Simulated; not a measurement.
# Timings for Al12As11O: PBEsol and HSE06

The system is a supercell of composition Al12As11O. A run at the HSE06 level (24 atoms, 1×1×1 shifted k mesh) finished in 18 s, on one NVIDIA H100 GPU and 4 threads of an AMD EPYC 7R13 (Zen 3). Every run below took under a minute.

Cell: 24 atoms, edges of 8.024, 8.024 and 12.037 Å, angles of 60°, 22.83 Å³ per atom. Single point with forces, populations and analysis of states, computed with an electronic-structure code. Settings: plane waves to 420 eV with PAW; a 1×1×1 shifted k mesh; spin-polarised; symmetry off. HSE06 took 18 s on one NVIDIA H100 GPU and 4 threads of an AMD EPYC 7R13 (Zen 3). Result: gap 0.93 eV, largest force 0.092 eV/Å, net moment 1.00 μB.

At one k point in this cell, the results of HSE06 may be off.

Starting cell: 24 atoms, edges of 8.024, 8.024 and 12.037 Å, angles of 60°, 22.83 Å³ per atom. Its atoms' positions may differ from those above. Relaxation of the atoms, run with an electronic-structure code. Further output: populations. Settings: plane waves to 420 eV with PAW; a 1×1×1 shifted k mesh; spin-polarised; symmetry off. PBEsol took 20 s on one NVIDIA H100 GPU and 4 threads of an AMD EPYC 7R13 (Zen 3). Result: gap 0.33 eV, net moment 1.00 μB.

The HSE06 run was launched with `dft run in.yaml --threads 4 --pin off --max-ram 61750MiB --runs-dir r --events-out ev --progress --plain --backend cuda --devices 0, --max-vram 37GiB`.

Times are wall-clock times, each measured once on a shared host, where other jobs can slow it. Other jobs may have used the GPU too. The times of the program are those of a development build of December 2026. With spin, its times can include a search for a lower state. Gaps lie between the cell's highest filled and lowest empty level on the k mesh. The 1×1×1 mesh is coarse, and a denser one would cost more. Results belong to these settings; their convergence is not shown here.
